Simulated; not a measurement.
# What r²SCAN and CCSD(T) cost for C5H5BO2

C5H5BO2 (SMILES Bc1ccc(C=O)o1) has 13 atoms, and is taken here as neutral and with spin multiplicity 1. A run at the CCSD(T)/def2-SVP level (137 basis functions) needed 89 s, on 2 threads of an Intel Xeon at 2.5 GHz (Skylake/Cascade Lake).

Neighbour distances include: C–O 1.21 to 1.37 Å, C–C 1.38 to 1.47 Å, B–C 1.52 Å, C–H 1.09 to 1.12 Å. Single points, computed with an electronic-structure code. Each run used 2 threads of an Intel Xeon at 2.5 GHz (Skylake/Cascade Lake).

| Method | Basis | Energy (hartree) | Correlation energy (hartree) | Wall time | Notes |
| --- | --- | --- | --- | --- | --- |
| MP2 | def2-TZVPP (318 functions) | −368.09254 | −1.33491 | 45 s | 8 frozen orbitals |
| CCSD(T) | def2-SVP (137 functions) | −367.50626 | −1.16881 | 89 s | 8 frozen orbitals |

No ratio is drawn from the two times, since the runs differ in settings.

Another geometry was used too. Neighbour distances include: C–O 1.20 to 1.35 Å, C–C 1.39 to 1.45 Å, B–C 1.53 Å, C–H 1.07 to 1.11 Å. Single point, computed with an electronic-structure code. Settings: def2-SVP (137 functions); no search from other starts. r²SCAN-D4 took 9.4 s on 2 threads of an Intel Xeon at 2.5 GHz (Skylake/Cascade Lake). Result: energy −368.31314 hartree, HOMO–LUMO gap 2.90 eV.

The CCSD(T)/def2-SVP run was launched with `dft run input.yaml --threads 2 --pin off --max-ram 5220MiB --events-out events.jsonl --progress --plain --runs-dir runs`.

Times are wall-clock times, each measured once on a host shared with other jobs, which makes it rough. The times of the program are those of a development build of December 2026. Unless noted, its times include a search for a lower state from other starts. Results belong to these settings; their convergence is not shown here.
